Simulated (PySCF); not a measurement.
# What PBE and B3LYP cost for C5H5B

C5H5B (SMILES BC#CC#CC) has 11 atoms, and is taken here as neutral and with spin multiplicity 1. An NMR calculation at the B3LYP/pcSseg-2 level (286 basis functions) took 29 s in PySCF, on 1 thread of an Intel Xeon Platinum 8488C (Sapphire Rapids).

Neighbour distances: C–C 1.22 to 1.45 Å, B–C 1.50 Å, C–H 1.10 Å, B–H 1.21 Å. NMR calculations, run with PySCF 2.14.0 (with in-house routines). Settings: density fitting.
- LDA (pcSseg-2, 286 functions): 58 s on 1 thread of an Intel Xeon Platinum 8488C (Sapphire Rapids); mean C shielding 83.2 ppm, mean H shielding 26.52 ppm, HOMO–LUMO gap 2.50 eV
- PBE (pcSseg-2, 286 functions): 46 s on 1 thread of an Intel Xeon Platinum 8488C (Sapphire Rapids); mean C shielding 88.9 ppm, mean H shielding 27.07 ppm, HOMO–LUMO gap 2.60 eV
- B3LYP (pcSseg-2, 286 functions): 29 s on 1 thread of an Intel Xeon Platinum 8488C (Sapphire Rapids); mean C shielding 92.4 ppm, mean H shielding 27.44 ppm, HOMO–LUMO gap 4.11 eV
- PBE0 (pcSseg-1, 127 functions; continuum solvent, acetonitrile): 7.3 s on 1 thread of an AMD EPYC 7B13 (Zen 3); mean C shielding 97.8 ppm, mean H shielding 27.05 ppm, HOMO–LUMO gap 4.49 eV

No ratio to PBE/pcSseg-2 is drawn for B3LYP/pcSseg-2 or PBE0/pcSseg-1, because of different hardware or settings or possibly different loads on the hosts.

Each time is the wall time of a single run on a shared host, where other jobs can slow it. The results hold for the settings shown, and need not be converged.
